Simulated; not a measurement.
# The cost of calculations on CHAlOS

CHAlOS (SMILES C1=[O+][Al-2]=[S+]1) has 5 atoms, and is taken here as neutral and with spin multiplicity 1. A run at the CCSD(T)/def2-TZVPP level (160 basis functions) took 43 s, on 1 thread of an Arm Neoverse V1. Every run below took under a minute.

Neighbour distances include: Al–S 2.63 Å, C–S 1.69 Å, Al–O 1.98 Å, C–O 1.27 Å. Single points, computed with an electronic-structure code. Hardware for each run: 1 thread of an Arm Neoverse V1.

| Method | Basis | Energy (hartree) | Correlation energy (hartree) | HOMO–LUMO gap (eV) | Dipole (D) | Wall time | Notes |
| --- | --- | --- | --- | --- | --- | --- | --- |
| PBE0 | def2-TZVPD (175 functions) | −754.26953 | – | 3.89 | 0.88 | 7.5 s | also forces |
| CCSD(T) | def2-TZVPP (160 functions) | −753.52559 | −0.67123 | – | – | 43 s | 12 frozen orbitals |

No cost ratio is given, since the runs differ in settings.

The CCSD(T)/def2-TZVPP run was launched with `dft run input.yaml --threads 1 --pin off --max-ram 2610MiB --events-out events.jsonl --progress --plain --runs-dir runs`.

Times are wall-clock times, each measured once on a host shared with other jobs, which makes it rough. The times of the program are those of a development build of December 2026. Unless noted, its times include a search for a lower state from other starts. The results hold for the settings shown, and need not be converged.
